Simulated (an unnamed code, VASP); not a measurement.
# How long does PBE0 take for Ga16P16H?

The system is a supercell of composition Ga16P16H. A run at the PBE0 level (33 atoms, 1×1×1 k mesh) finished in 16 min in VASP, on one NVIDIA H100 GPU and 4 MPI ranks on an AMD EPYC 7R13 (Zen 3).

Cell: 33 atoms, edges of 9.442 Å, angles of 109.5°, 19.64 Å³ per atom. Single points with forces, stress and populations, computed with VASP 6.6.1. Settings: plane waves to 400 eV with PAW (Ga_d, H, P); a 1×1×1 k mesh; spin-polarised; total moment held.

| Method | Pressure (GPa) | Largest force (eV/Å) | Net moment (μB) | Wall time | Hardware | Notes |
| --- | --- | --- | --- | --- | --- | --- |
| PBE | 3.0 | 0.008 | 1.00 | 6.5 min | 1 MPI rank, Intel Xeon |  |
| PBE0 | 0.4 | 0.183 | 1.00 | 16 min | 1 × NVIDIA H100 + 4 MPI ranks, AMD EPYC 7R13 (Zen 3) | PRECFOCK = Fast |

No ratio is drawn from the two times, since the runs differ in hardware and settings. The time of PBE0 includes a first step with PBE, which took 4.0 min. A busy host probably lengthened the run of PBE0.

Cell: 33 atoms, edges of 9.442 Å, angles of 109.5°, 19.64 Å³ per atom. Its atoms' positions may differ from those above. Single points with forces, computed with the unnamed code. Settings: spin-polarised; total moment held. Each run used one NVIDIA H100 GPU and 2 threads of an AMD EPYC 7R13 (Zen 3).

| Method | Basis | k mesh | Gap (eV) | Largest force (eV/Å) | Net moment (μB) |
| --- | --- | --- | --- | --- | --- |
| PBE | PAW (an earlier set), 420 eV | 2×2×2 shifted | 0.39 | 0.108 | 1.00 |
| r²SCAN | PAW (an earlier set), 500 eV | 1×1×1 shifted | 0.96 | 0.149 | 1.00 |

Each step of the PBE0 run was launched with `mpirun -np 4 vasp_gam > vasp.out`.

Each time is the wall time of a single run on a host shared with other jobs, which makes it rough. Other jobs may have used the GPU too. The unnamed code was a development build of December 2026. Gaps lie between the cell's highest filled and lowest empty level on the k mesh. The 1×1×1 mesh is coarse, and a denser one would cost more. The results hold for the settings shown, and need not be converged.
